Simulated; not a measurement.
The cost of calculations on La3Al11

The system is a crystal of composition La3Al11. A relaxation of cell and atoms at the r²SCAN level (14 atoms, 8×8×8 k mesh) finished in 2.8 min, on 4 threads of an Arm Neoverse V2. Every run below took under five minutes.

Starting cell: 14 atoms, space group Immm, edges of 8.572 Å, angles of 150.1°, 107.8° and 80.1°, 20.94 Å³ per atom. Relaxations of cell and atoms, computed with an electronic-structure code. Settings: an 8×8×8 k mesh; no spin polarisation.

Method  Basis        Relaxed volume (Å³/atom)  Gap (eV)  Wall time  Hardware
PBE     PAW, 420 eV  21.16                     none      36 s       4 threads, AMD EPYC 9R45 (Zen 5)
r²SCAN  PAW, 500 eV  20.99                     none      2.8 min    4 threads, Arm Neoverse V2

No ratio is drawn from the two times, since the runs differ in hardware and settings.

The r²SCAN run was launched with:
    dft run input.yaml --threads 4 --pin off --max-ram 8192MiB --backend cpu --events-out ev --progress --plain --runs-dir out

Each time is the wall time of a single run on a shared host, where other jobs can slow it. The times of the program are those of a development build of December 2026. Results belong to these settings; their convergence is not shown here.
